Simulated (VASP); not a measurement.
# U3Se4 at 2 levels of theory: results, times and hardware

The system is a crystal of composition U3Se4. A run at the r²SCAN level (14 atoms, 2×2×2 k mesh) took 25 min in VASP, with 1 MPI rank on an Intel Xeon Platinum 8488C (Sapphire Rapids).

Cell: 14 atoms, space group I-43d, edges of 7.621 Å, angles of 109.5°, 24.34 Å³ per atom. Single points with forces and stress, computed with VASP 6.6.1. Settings: no spin polarisation.
- PBE+U (plane waves to 500 eV with PAW (Se, U); 3×3×3 mesh; U = 5.5 eV on U; also fields on a grid): 26 min with 1 MPI rank on an Intel Xeon Platinum 8375C (Ice Lake); no gap, pressure −10.3 GPa, largest force 0.203 eV/Å
- r²SCAN (plane waves to 800 eV with PAW (Se, U); 2×2×2 mesh): 25 min with 1 MPI rank on an Intel Xeon Platinum 8488C (Sapphire Rapids); no gap, pressure −9.2 GPa, largest force 0.112 eV/Å

No ratio is drawn from the two times, since the runs differ in hardware and settings. The time of r²SCAN includes a first step with PBE, which took 5.4 min.

Each step of the r²SCAN run was launched with `mpirun -np 1 vasp_std > vasp.out`.

Each time is the wall time of a single run on a shared host, where other jobs can slow it. The 2×2×2 mesh is coarse, and a denser one would cost more. Results belong to these settings; their convergence is not shown here.
